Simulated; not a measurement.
# RuSi at 2 levels of theory: results, times and hardware

The system is a crystal of composition RuSi. A relaxation of cell and atoms at the r²SCAN+rVV10 level (2 atoms, 10×10×10 k mesh) finished in 27 s, on 2 threads of an AMD EPYC 7R43 (Zen 3). Every run below took under five minutes.

Starting cell: 2 atoms, space group R3m, edges of 4.390 Å, angles of 37.8°, 14.25 Å³ per atom. Relaxation of cell and atoms, run with an electronic-structure code. Settings: plane waves to 500 eV with PAW; a 10×10×10 k mesh; no spin polarisation. r²SCAN+rVV10 took 27 s on 2 threads of an AMD EPYC 7R43 (Zen 3). Result: relaxed volume 14.43 Å³/atom, no gap.

Starting cell: 8 atoms, space group P1, edges of 4.469, 8.858 and 8.925 Å, angles of 37.1°, 37° and 37.6°, 14.47 Å³ per atom. Relaxation of cell and atoms, computed with an electronic-structure code. Further output: fields on a grid. Settings: plane waves to 420 eV with PAW; an 8×4×4 k mesh; no spin polarisation. PBEsol took 3.4 min on 2 threads of an AMD EPYC 7R43 (Zen 3). Result: relaxed volume 13.11 Å³/atom, no gap.

The r²SCAN+rVV10 run was launched with `dft run input.yaml --threads 2 --pin off --max-ram 2211MiB --backend cpu --events-out ev --progress --plain --runs-dir out`.

Each time is the wall time of a single run on a shared host, where other jobs can slow it. The program was a development build of December 2026, and later builds may differ in speed. Results belong to these settings; their convergence is not shown here.
